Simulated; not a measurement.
CH2B2O at 6 levels of theory: results, times and hardware

CH2B2O has 6 atoms, and is taken here as neutral and with spin multiplicity 1. A run at the CCSD(T)/def2-TZVPP level (152 basis functions) needed 18 s, on 2 threads of an Arm Neoverse V1.

Neighbour distances include: C–O 1.28 Å, B–O 1.65 Å, B–C 1.43 Å, B–B 1.52 Å. Single points, run with an electronic-structure code. Settings: def2-TZVPP (152 functions). Each run used 2 threads of an Arm Neoverse V1.

Method     Energy (hartree)  Correlation energy (hartree)  HOMO–LUMO gap (eV)  Wall time  Notes
PBE-D4     −163.93152        –                             –                   1.4 s
r²SCAN-D4  −164.03788        –                             –                   3.0 s
B3LYP-D4   −164.14644        –                             –                   1.8 s
PBE0-D4    −163.92817        –                             2.87                1.6 s
ωB97M-V    −164.06424        –                             –                   5.5 s
CCSD(T)    −163.77118        −0.62723                      –                   18 s       4 frozen orbitals

On like hardware and at like settings, r²SCAN-D4 took about 2.1 times as long as PBE-D4, ωB97M-V about 3.8 times and CCSD(T) about 12 times.

The CCSD(T) run was launched with:
    dft run in.yaml --threads 2 --pin off --events-out ev --progress --plain --max-ram 4352MiB

Times are wall-clock times, each measured once on a shared host, where other jobs can slow it. The times of the program are those of a development build of December 2026. Unless noted, its times include a search for a lower state from other starts. Results belong to these settings; their convergence is not shown here.
